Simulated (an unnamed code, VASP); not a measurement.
# What PBE and r²SCAN cost for ZnTlSO4Cl

The system is a periodic cell of composition ZnTlSO4Cl. A run at the r²SCAN level (32 atoms, 3×2×3 k mesh) finished in 3.8 min in the unnamed code, on 1 thread of an Arm Neoverse V1.

Cell: 32 atoms, space group P2_1/c, edges of 7.359, 9.798 and 8.366 Å, angles of 90°, 94.6° and 90°, 18.79 Å³ per atom. Single points with forces, stress, populations and field gradients, computed with the unnamed code. Settings: a 3×2×3 k mesh; no spin polarisation. Each run used 1 thread of an Arm Neoverse V1.

| Method | Basis | Gap (eV) | Pressure (GPa) | Largest force (eV/Å) | Wall time | Notes |
| --- | --- | --- | --- | --- | --- | --- |
| PBE | PAW, 420 eV | 4.49 | 0.4 | 0.272 | 2.2 min | also fields on a grid |
| r²SCAN | PAW, 500 eV | 4.99 | −3.0 | 0.536 | 3.8 min |  |

No cost ratio is given, since the runs differ in settings.

The cell is the same as above. Single point with forces, stress and field gradients, computed with VASP 6.6.1. Settings: plane waves to 580 eV with PAW (Cl, O, S, Tl_d, Zn); a 3×2×3 k mesh; no spin polarisation. r²SCAN result: gap 4.99 eV, pressure −3.5 GPa, largest force 0.735 eV/Å.

The forces show that the atoms are well away from equilibrium.

The r²SCAN (unnamed code) run was launched with `dft run input.yaml --threads 1 --pin off --max-ram 3072MiB --backend cpu --events-out ev --progress --plain --runs-dir out`.

Each time is the wall time of a single run on a shared host, where other jobs can slow it. The times of the unnamed code are those of a development build of December 2026. Gaps are read on the k mesh, which can miss the band edges. The results hold for the settings shown, and need not be converged.
